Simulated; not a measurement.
# C5FO5W: results and run times by method

C5FO5W has 12 atoms, and is taken here with a charge of −1 and with spin multiplicity 3, which need not be its ground state. A run at the MP2/def2-SVPD level (273 basis functions) finished in 29 s, on 4 threads of an Arm Neoverse V2, building on an earlier run. Every run below took under a minute.

Neighbour distances: W–F 2.00 Å, W–C 2.03 to 2.11 Å, C–O 1.16 to 1.17 Å. Single points, run with an electronic-structure code. Settings: unrestricted; no search from other starts; core potential; started from an earlier run. Each one ran with 4 threads of an Arm Neoverse V2.

| Method | Basis | Energy (hartree) | Correlation energy (hartree) | Wall time | Notes |
| --- | --- | --- | --- | --- | --- |
| LDA | def2-SVP (186 functions) | −728.15136 | – | 4.4 s |  |
| PBE-D4 | def2-SVP (186 functions) | −732.62886 | – | 9.5 s |  |
| r²SCAN-D4 | def2-SVP (186 functions) | −732.95868 | – | 18 s |  |
| HF | def2-SVP (186 functions) | −729.02783 | – | 7.0 s |  |
| PBE0-D4 | def2-SVP (186 functions) | −732.51333 | – | 8.0 s |  |
| MP2 | def2-SVPD (273 functions) | −731.25720 | −2.17934 | 29 s | 11 frozen orbitals |

No ratio to PBE-D4/def2-SVP is drawn for r²SCAN-D4/def2-SVP, PBE0-D4/def2-SVP or MP2/def2-SVPD, because of different settings or a start from an earlier run. The highest filled level lies above zero in at least one run, where the extra charge is then held only by the finite basis.

The MP2/def2-SVPD run was launched with `dft run in.yaml --threads 4 --pin off --events-out ev --progress --plain --max-ram 6963MiB`.

Times are wall-clock times, each measured once on a shared host, where other jobs can slow it. The program was a development build of December 2026, and later builds may differ in speed. The results hold for the settings shown, and need not be converged.
